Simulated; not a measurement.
# Timings for CH2GeTe: r²SCAN, CCSD(T) and more

CH2GeTe has 5 atoms, and is taken here as neutral and with spin multiplicity 1. A run at the CCSD(T)/def2-TZVPP level (157 basis functions) needed 64 s, on 2 threads of an Arm Neoverse V1.

Neighbour distances: Ge–Te 2.52 Å, C–Te 2.20 Å, Ge–C 2.00 Å, C–H 1.10 Å. Single points, run with an electronic-structure code. Settings: core potential. Each run used 2 threads of an Arm Neoverse V1.
- PBE0 (def2-TZVPD, 168 functions; also forces): 5.7 s; energy −2384.05255 hartree, HOMO–LUMO gap 3.87 eV, dipole 1.19 D
- CCSD(T) (def2-TZVPP, 157 functions; 14 frozen orbitals): 64 s; energy −2382.28297 hartree, correlation energy −0.87826 hartree

No cost ratio is given, since the runs differ in settings.

Another geometry was used too. Neighbour distances: Ge–Te 2.50 Å, C–Te 2.19 Å, Ge–C 1.97 Å, C–H 1.08 Å. Single point, computed with an electronic-structure code. Settings: def2-SVP (82 functions); no search from other starts; core potential. r²SCAN-D4 took 1.5 s on 2 threads of an Arm Neoverse V1. Result: energy −2384.10841 hartree.

The CCSD(T)/def2-TZVPP run was launched with `dft run input.yaml --threads 2 --pin off --max-ram 4350MiB --events-out events.jsonl --progress --plain --runs-dir runs`.

Times are wall-clock times, each measured once on a host shared with other jobs, which makes it rough. The program was a development build of December 2026, and later builds may differ in speed. Unless noted, its times include a search for a lower state from other starts. Results belong to these settings; their convergence is not shown here.
